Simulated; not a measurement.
# ScPS4: results and run times by method

The system is a crystal of composition ScPS4. A relaxation of cell and atoms at the r²SCAN+rVV10 level (6 atoms, 6×6×4 k mesh) finished in 2.9 min, on 2 threads of an AMD EPYC (Zen 3). Every run below took under ten minutes.

Starting cell: 6 atoms, space group P4/mmm, edges of 4.153, 4.153 and 6.298 Å, angles of 90°, 18.10 Å³ per atom. Relaxation of cell and atoms, computed with an electronic-structure code. Settings: plane waves to 500 eV with PAW; a 6×6×4 k mesh; no spin polarisation. r²SCAN+rVV10 took 2.9 min on 2 threads of an AMD EPYC (Zen 3). Result: relaxed volume 18.68 Å³/atom, no gap.

Starting cell: 6 atoms, space group P1, edges of 4.147, 4.188 and 6.199 Å, angles of 90.5°, 90.9° and 87.9°, 17.93 Å³ per atom. Relaxation of cell and atoms, run with an electronic-structure code. Settings: plane waves to 420 eV with PAW; a 4×4×4 k mesh; no spin polarisation. PBEsol took 5.7 min on 2 threads of an AMD EPYC (Zen 3). Result: relaxed volume 19.68 Å³/atom, gap 1.06 eV.

The r²SCAN+rVV10 run was launched with `dft run input.yaml --threads 2 --pin off --max-ram 2211MiB --backend cpu --events-out ev --progress --plain --runs-dir out`.

Times are wall-clock times, each measured once on a shared host, where other jobs can slow it. The times of the program are those of a development build of December 2026. Gaps are read on the k mesh, which can miss the band edges. The results hold for the settings shown, and need not be converged.
